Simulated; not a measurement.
# CH5Cl2Si2: results and run times by method

CH5Cl2Si2 (SMILES Cl[SiH+]C[SiH2]Cl) has 10 atoms, and is taken here with a charge of +1 and with spin multiplicity 1. A run at the r²SCAN-D4/def2-SVP level (111 basis functions) finished in 1.1 s, on 2 threads of an Intel Xeon 6975P-C (Granite Rapids). Every run below took under ten seconds.

Neighbour distances: Si–Cl 1.95 to 2.00 Å, Si–C 1.85 to 1.99 Å, Si–H 1.45 to 1.46 Å, C–H 1.09 Å. Single points, computed with an electronic-structure code. Hardware for each run: 2 threads of an Intel Xeon 6975P-C (Granite Rapids).

| Method | Basis | Energy (hartree) | HOMO–LUMO gap (eV) | Wall time | Notes |
| --- | --- | --- | --- | --- | --- |
| r²SCAN-D4 | def2-SVP (111 functions) | −1539.66084 | 3.53 | 1.1 s | no search from other starts |
| HF | STO-3G (46 functions) | −1520.57988 | – | 0.16 s |  |

No cost ratio is given, since the runs differ in settings.

The r²SCAN-D4/def2-SVP run was launched with `dft run input.yaml --threads 2 --pin off --max-ram 4350MiB --events-out events.jsonl --progress --plain --runs-dir runs`.

Each time is the wall time of a single run on a host shared with other jobs, which makes it rough. The times of the program are those of a development build of December 2026. Unless noted, its times include a search for a lower state from other starts. The results hold for the settings shown, and need not be converged.
